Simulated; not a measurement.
# The cost of calculations on C2H6B2F2

C2H6B2F2 (SMILES CB(C)B(F)F) has 12 atoms, and is taken here as neutral and with spin multiplicity 3, which need not be its ground state. A run at the PBE0/def2-SVPD level (174 basis functions) needed 11 s, on 2 threads of an Arm Neoverse V1.

Neighbour distances: B–F 1.34 Å, B–C 1.57 Å, B–B 1.71 Å, C–H 1.11 to 1.12 Å. Single point, computed with an electronic-structure code. Settings: def2-SVPD (174 functions); unrestricted. PBE0 took 11 s on 2 threads of an Arm Neoverse V1. Result: energy −328.56463 hartree.

Another geometry was used too. Neighbour distances: B–F 1.33 Å, B–C 1.57 Å, B–B 1.70 Å, C–H 1.09 Å. Single point, computed with an electronic-structure code. Settings: def2-SVP (114 functions); unrestricted; no search from other starts. r²SCAN-D4 took 3.9 s on 2 threads of an Arm Neoverse V1. Result: energy −328.77657 hartree.

The PBE0/def2-SVPD run was launched with `dft run input.yaml --threads 2 --pin off --max-ram 4350MiB --events-out events.jsonl --progress --plain --runs-dir runs`.

Each time is the wall time of a single run on a host shared with other jobs, which makes it rough. The program was a development build of December 2026, and later builds may differ in speed. Unless noted, its times include a search for a lower state from other starts. Results belong to these settings; their convergence is not shown here.
